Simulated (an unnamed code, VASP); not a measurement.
# LuVO3: results and run times by method

The system is a crystal of composition LuVO3. A run at the r²SCAN level (5 atoms, 9×9×9 k mesh) took 4.9 min in VASP, with 1 MPI rank on an Intel Xeon Platinum 8481C (Sapphire Rapids).

Starting cell: 5 atoms, space group Pm-3m, edges of 3.843 Å, angles of 90°, 11.35 Å³ per atom. Relaxation of cell and atoms, run with the unnamed code. Further output: populations. Settings: plane waves to 420 eV with PAW; an 8×8×8 k mesh; spin-polarised; PBE+U (U = 3.25 eV on V). Result: relaxed volume 11.41 Å³/atom, no gap, net moment 2.00 μB.

Another cell: 5 atoms, space group Pm-3m, edges of 3.780 Å, angles of 90°, 10.80 Å³ per atom. Single point with fields on a grid, computed with VASP 6.6.1. Settings: plane waves to 660 eV with PAW (Lu, O, V_sv); a 9×9×9 k mesh; no spin polarisation. r²SCAN took 4.9 min with 1 MPI rank on an Intel Xeon Platinum 8481C (Sapphire Rapids). Result: no gap, pressure −0.9 GPa.

The time of r²SCAN includes a first step with PBE, which took 79 s.

Each step of the r²SCAN run was launched with `mpirun -np 1 vasp_std > vasp.out`.

Times are wall-clock times, each measured once on a shared host, where other jobs can slow it. Some runs may not have reached the lowest state. Results belong to these settings; their convergence is not shown here.
